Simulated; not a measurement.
# C2H4FNOSi: results and run times by method

C2H4FNOSi has 10 atoms, and is taken here as neutral and with spin multiplicity 1. A run at the CCSD(T)/def2-TZVPP level (253 basis functions) finished in 2.9 min, on 4 threads of an AMD EPYC 7R43 (Zen 3).

Neighbour distances include: Si–F 1.59 Å, Si–O 1.71 Å, Si–N 1.68 Å, Si–C 1.82 to 2.13 Å. Single points, run with an electronic-structure code. Each run used 4 threads of an AMD EPYC 7R43 (Zen 3).

| Method | Basis | Energy (hartree) | Correlation energy (hartree) | HOMO–LUMO gap (eV) | Dipole (D) | Wall time | Notes |
| --- | --- | --- | --- | --- | --- | --- | --- |
| PBE-D4 | def2-TZVPP (253 functions) | −597.69773 | – | 4.41 | 2.25 | 2.8 s | also forces |
| r²SCAN-D4 | def2-TZVPP (253 functions) | −598.00552 | – | 4.89 | 2.29 | 4.8 s | also forces |
| B3LYP-D4 | def2-TZVPP (253 functions) | −598.21197 | – | 6.20 | 2.34 | 5.0 s | also forces |
| PBE0-D4 | def2-TZVPP (253 functions) | −597.73277 | – | 6.68 | – | 3.2 s |  |
| ωB97X-V | def2-TZVPP (253 functions) | −598.03430 | – | 11.26 | – | 7.5 s |  |
| B2PLYP | def2-TZVPP (253 functions) | −597.85231 | – | – | – | 6.0 s | 10 frozen orbitals |
| MP2 | def2-QZVPP (475 functions) | −597.22930 | −1.20207 | – | – | 24 s | 10 frozen orbitals |
| CCSD(T) | def2-TZVPP (253 functions) | −597.18382 | −1.18055 | – | – | 2.9 min | 10 frozen orbitals |

At the same numerical settings on the same kind of machine, r²SCAN-D4/def2-TZVPP took about 1.7 times as long as PBE-D4/def2-TZVPP, and B3LYP-D4/def2-TZVPP about 1.8 times. No ratio to PBE-D4/def2-TZVPP is drawn for the other higher levels, since the runs differ in settings.

The CCSD(T)/def2-TZVPP run was launched with `dft run in.yaml --threads 4 --pin off --events-out ev --progress --plain --max-ram 10444MiB`.

Each time is the wall time of a single run on a shared host, where other jobs can slow it. The program was a development build of December 2026, and later builds may differ in speed. Unless noted, its times include a search for a lower state from other starts. Results belong to these settings; their convergence is not shown here.
